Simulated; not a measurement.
# What PBE and CCSD(T) cost for CHBClGa

CHBClGa has 5 atoms, and is taken here as neutral and with spin multiplicity 1. A run at the CCSD(T)/def2-TZVPP level (166 basis functions) finished in 42 s, on 2 threads of an Arm Neoverse V1. Every run below took under a minute.

Neighbour distances include: Ga–C 1.77 Å, Ga–B 2.54 Å, B–Cl 1.70 Å, B–C 1.37 Å. Single points, computed with an electronic-structure code. Settings: def2-TZVPP (166 functions). Hardware for each run: 2 threads of an Arm Neoverse V1.
- PBE-D4: 1.9 s; energy −2448.03130 hartree
- r²SCAN-D4: 4.7 s; energy −2448.51395 hartree
- B3LYP-D4: 2.9 s; energy −2448.66829 hartree
- PBE0-D4: 2.9 s; energy −2448.10655 hartree, HOMO–LUMO gap 5.38 eV
- ωB97M-V: 9.5 s; energy −2448.44078 hartree
- CCSD(T) (16 frozen orbitals): 42 s; energy −2446.56053 hartree, correlation energy −0.70809 hartree

At the same numerical settings on the same kind of machine, r²SCAN-D4 took about 2.5 times as long as PBE-D4, ωB97M-V about 5.1 times and CCSD(T) about 23 times.

The CCSD(T) run was launched with `dft run in.yaml --threads 2 --pin off --events-out ev --progress --plain --max-ram 4352MiB`.

Times are wall-clock times, each measured once on a shared host, where other jobs can slow it. The times of the program are those of a development build of December 2026. Unless noted, its times include a search for a lower state from other starts. Results belong to these settings; their convergence is not shown here.
